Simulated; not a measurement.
# Timings for CH8B2S: PBE, PBE0 and more

CH8B2S has 12 atoms, and is taken here as neutral and with spin multiplicity 3, which need not be its ground state. A run at the PBE0-D4/def2-TZVP level (178 basis functions) took 11 s, on 4 threads of an Intel Xeon at 2.7 GHz.

Neighbour distances include: C–S 1.83 Å, B–S 1.92 Å, B–B 1.98 Å, C–H 1.10 Å. Single points, run with an electronic-structure code. Settings: def2-TZVP (178 functions); unrestricted; no search from other starts. Hardware for each run: 4 threads of an Intel Xeon at 2.7 GHz.

| Method | Energy (hartree) | Wall time | Notes |
| --- | --- | --- | --- |
| PBE-D4 | −490.30531 | 3.9 s | started from an earlier run |
| r²SCAN-D4 | −490.52932 | 8.0 s | started from an earlier run |
| PBE0-D4 | −490.35497 | 11 s |  |

No ratio to PBE-D4 is drawn for r²SCAN-D4 or PBE0-D4, because of different settings or a start from an earlier run.

The PBE0-D4 run was launched with `dft run in.yaml --threads 4 --pin off --events-out ev --progress --plain --max-ram 3916MiB`.

Each time is the wall time of a single run on a shared host, where other jobs can slow it. The times of the program are those of a development build of December 2026. The results hold for the settings shown, and need not be converged.
